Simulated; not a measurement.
# In16CP16NH5: results and run times by method

The system is a slab of composition In16CP16NH5. A run at the HSE06-D3(BJ) level (39 atoms, 2×2×1 k mesh) finished in 15 min, on 8 threads of an Arm Neoverse V2.

Cell: 39 atoms, edges of 8.300, 11.738 and 21.725 Å, angles of 90°. Single points, run with an electronic-structure code. Settings: a 2×2×1 k mesh; no spin polarisation. Each run used 8 threads of an Arm Neoverse V2.
- LDA (plane waves to 420 eV with PAW; also forces): 13 s; gap 0.64 eV, largest force 1.562 eV/Å
- PBEsol (plane waves to 420 eV with PAW; also forces): 13 s; gap 0.72 eV, largest force 1.461 eV/Å
- r²SCAN+rVV10 (plane waves to 500 eV with PAW; also forces): 2.1 min; gap 0.97 eV, largest force 1.519 eV/Å
- HSE06-D3(BJ) (plane waves to 420 eV with PAW): 15 min; gap 1.33 eV

No ratio to LDA is drawn for r²SCAN+rVV10 or HSE06-D3(BJ), since the runs differ in settings. From LDA to HSE06-D3(BJ) the gap goes from 0.64 to 1.33 eV. The forces show that the atoms are well away from equilibrium.

The HSE06-D3(BJ) run was launched with `dft run input.yaml --threads 8 --pin off --max-ram 15360MiB --backend cpu --events-out ev --progress --plain --runs-dir out`.

Times are wall-clock times, each measured once on a host shared with other jobs, which makes it rough. The program was a development build of December 2026, and later builds may differ in speed. Gaps lie between the cell's highest filled and lowest empty level on the k mesh. Results belong to these settings; their convergence is not shown here.
